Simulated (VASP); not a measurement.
# Tl at 2 levels of theory: results, times and hardware

The system is a crystal of composition Tl. A run at the r²SCAN level (4 atoms, 4×4×4 k mesh) took 3.6 min in VASP, with 1 MPI rank on an AMD EPYC 7R13 (Zen 3).

Starting cell: 4 atoms, space group Cmce, edges of 5.218, 5.218 and 5.310 Å, angles of 90°, 90° and 118.9°, 31.64 Å³ per atom. Relaxation of cell and atoms, computed with VASP 6.6.1. Settings: plane waves to 600 eV with PAW (Tl_d); a 4×4×4 k mesh; no spin polarisation. PBEsol took 1.8 min with 1 MPI rank on an Intel Xeon 6975P-C (Granite Rapids). Result: relaxed volume 32.51 Å³/atom, no gap.

A busy host probably lengthened the run of PBEsol.

The cell is the same as at the start above. Single point with forces and stress, run with VASP 6.6.1. Settings: plane waves to 520 eV with PAW (Tl_d); a 4×4×4 k mesh; no spin polarisation. r²SCAN took 3.6 min with 1 MPI rank on an AMD EPYC 7R13 (Zen 3). Result: no gap, pressure 2.0 GPa, largest force 0.493 eV/Å.

The time of r²SCAN includes a first step with PBE, which took 43 s.

Each step of the r²SCAN run was launched with `mpirun -np 1 vasp_std > vasp.out`.

Each time is the wall time of a single run on a shared host, where other jobs can slow it. The results hold for the settings shown, and need not be converged.
